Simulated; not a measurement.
# The cost of calculations on CH4OSi2

CH4OSi2 has 8 atoms, and is taken here as neutral and with spin multiplicity 1. A run at the CCSD(T)/def2-TZVPP level (202 basis functions) finished in 20 s, on 2 threads of an Intel Xeon 6975P-C (Granite Rapids). Every run below took under a minute.

Neighbour distances include: Si–Si 2.43 Å, Si–O 1.89 Å, Si–C 1.90 Å, Si–H 1.73 Å. Single points, computed with an electronic-structure code. Settings: def2-TZVPP (202 functions). Hardware for each run: 2 threads of an Intel Xeon 6975P-C (Granite Rapids).

| Method | Energy (hartree) | Correlation energy (hartree) | HOMO–LUMO gap (eV) | Wall time | Notes |
| --- | --- | --- | --- | --- | --- |
| PBE-D4 | −694.35191 | – | – | 1.4 s |  |
| r²SCAN-D4 | −694.65579 | – | – | 2.2 s |  |
| B3LYP-D4 | −694.82150 | – | – | 1.9 s |  |
| PBE0-D4 | −694.40467 | – | 5.07 | 1.9 s |  |
| ωB97M-V | −694.69372 | – | – | 4.7 s |  |
| CCSD(T) | −693.65862 | −0.70388 | – | 20 s | 12 frozen orbitals |

At the same numerical settings on the same kind of machine, r²SCAN-D4 took about 1.6 times as long as PBE-D4, ωB97M-V about 3.4 times and CCSD(T) about 14 times.

The CCSD(T) run was launched with `dft run in.yaml --threads 2 --pin off --events-out ev --progress --plain --max-ram 4352MiB`.

Times are wall-clock times, each measured once on a shared host, where other jobs can slow it. The times of the program are those of a development build of December 2026. Unless noted, its times include a search for a lower state from other starts. The results hold for the settings shown, and need not be converged.
